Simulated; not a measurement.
# GaSiH5SO: results and run times by method

GaSiH5SO has 9 atoms, and is taken here as neutral and with spin multiplicity 1. A run at the CCSD(T)/def2-TZVPP level (233 basis functions) took 1.9 min, on 4 threads of an Arm Neoverse V2. Every run below took under five minutes.

Neighbour distances include: Ga–O 1.81 Å, Si–S 2.15 Å, S–H 1.34 Å, Si–H 1.48 to 1.49 Å. No bond of normal length joins GaHO and SiH4S, which come within 2.51 Å. Single points, run with an electronic-structure code. Each one ran with 4 threads of an Arm Neoverse V2.

| Method | Basis | Energy (hartree) | Correlation energy (hartree) | HOMO–LUMO gap (eV) | Dipole (D) | Wall time | Notes |
| --- | --- | --- | --- | --- | --- | --- | --- |
| PBE-D4 | def2-TZVPP (233 functions) | −2690.18856 | – | 4.07 | 0.65 | 2.2 s | also forces |
| r²SCAN-D4 | def2-TZVPP (233 functions) | −2690.77544 | – | 4.51 | 0.68 | 4.4 s | also forces |
| PBE0-D4 | def2-TZVPP (233 functions) | −2690.28561 | – | 5.86 | – | 3.1 s |  |
| ωB97M-V | def2-TZVPP (233 functions) | −2690.70182 | – | 9.76 | 0.50 | 11 s | also forces |
| ωB97X-V | def2-TZVPP (233 functions) | −2690.56726 | – | 9.96 | – | 7.5 s |  |
| B2PLYP | def2-TZVPP (233 functions) | −2690.21855 | – | – | – | 4.9 s | 20 frozen orbitals |
| MP2 | def2-QZVPP (436 functions) | −2688.72714 | −1.05993 | – | – | 18 s | 20 frozen orbitals |
| CCSD(T) | def2-TZVPP (233 functions) | −2688.44046 | −0.83756 | – | – | 1.9 min | 20 frozen orbitals |

With matching settings and hardware, r²SCAN-D4/def2-TZVPP took about 2.0 times as long as PBE-D4/def2-TZVPP, and ωB97M-V/def2-TZVPP about 4.9 times. No ratio to PBE-D4/def2-TZVPP is drawn for the other higher levels, since the runs differ in settings.

The CCSD(T)/def2-TZVPP run was launched with `dft run in.yaml --threads 4 --pin off --events-out ev --progress --plain --max-ram 10444MiB`.

Times are wall-clock times, each measured once on a shared host, where other jobs can slow it. The program was a development build of December 2026, and later builds may differ in speed. Unless noted, its times include a search for a lower state from other starts. The results hold for the settings shown, and need not be converged.
